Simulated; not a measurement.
How long does r²SCAN take for HfAu?

The system is a crystal of composition HfAu. A relaxation of cell and atoms at the r²SCAN level (2 atoms, 16×16×16 k mesh) needed 1.9 min, on 1 thread of a virtual AMD Turin (Zen 5). Every run below took under five minutes.

Starting cell: 2 atoms, space group Pm-3m, edges of 3.389 Å, angles of 90°, 19.45 Å³ per atom. Relaxations of cell and atoms, run with an electronic-structure code. Settings: a 16×16×16 k mesh; no spin polarisation.

Method  Basis        Relaxed volume (Å³/atom)  Gap (eV)  Wall time  Hardware
PBE     PAW, 420 eV  19.75                     none      40 s       1 thread, Arm Neoverse V2
r²SCAN  PAW, 500 eV  19.37                     none      1.9 min    1 thread, virtual AMD Turin (Zen 5)

No cost ratio is given, since the runs differ in hardware and settings.

The r²SCAN run was launched with:
    dft run input.yaml --threads 1 --pin off --max-ram 3072MiB --backend cpu --events-out ev --progress --plain --runs-dir out

Times are wall-clock times, each measured once on a host shared with other jobs, which makes it rough. The times of the program are those of a development build of December 2026. Results belong to these settings; their convergence is not shown here.
